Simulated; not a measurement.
# What PBE and CCSD(T) cost for C2H3S2

C2H3S2 has 7 atoms, and is taken here with a charge of +1 and with spin multiplicity 1. A run at the CCSD(T)/def2-TZVPP level (188 basis functions) finished in 59 s, on 2 threads of an Arm Neoverse V1. Every run below took under a minute.

Neighbour distances: S–S 2.48 Å, C–S 1.65 to 1.74 Å, S–H 1.36 Å, C–H 1.08 Å. Single points, computed with an electronic-structure code. Settings: def2-TZVPP (188 functions). Hardware for each run: 2 threads of an Arm Neoverse V1.
- PBE-D4: 4.2 s; energy −873.62294 hartree
- r²SCAN-D4: 7.5 s; energy −873.95037 hartree
- B3LYP-D4: 6.5 s; energy −874.08729 hartree
- PBE0-D4: 6.0 s; energy −873.68305 hartree, HOMO–LUMO gap 3.87 eV
- ωB97M-V: 12 s; energy −873.96834 hartree
- CCSD(T) (12 frozen orbitals): 59 s; energy −872.92731 hartree, correlation energy −0.74635 hartree

At the same numerical settings on the same kind of machine, r²SCAN-D4 took about 1.8 times as long as PBE-D4, ωB97M-V about 2.9 times and CCSD(T) about 14 times.

The CCSD(T) run was launched with `dft run in.yaml --threads 2 --pin off --events-out ev --progress --plain --max-ram 4352MiB`.

Times are wall-clock times, each measured once on a shared host, where other jobs can slow it. The program was a development build of December 2026, and later builds may differ in speed. Unless noted, its times include a search for a lower state from other starts. The results hold for the settings shown, and need not be converged.
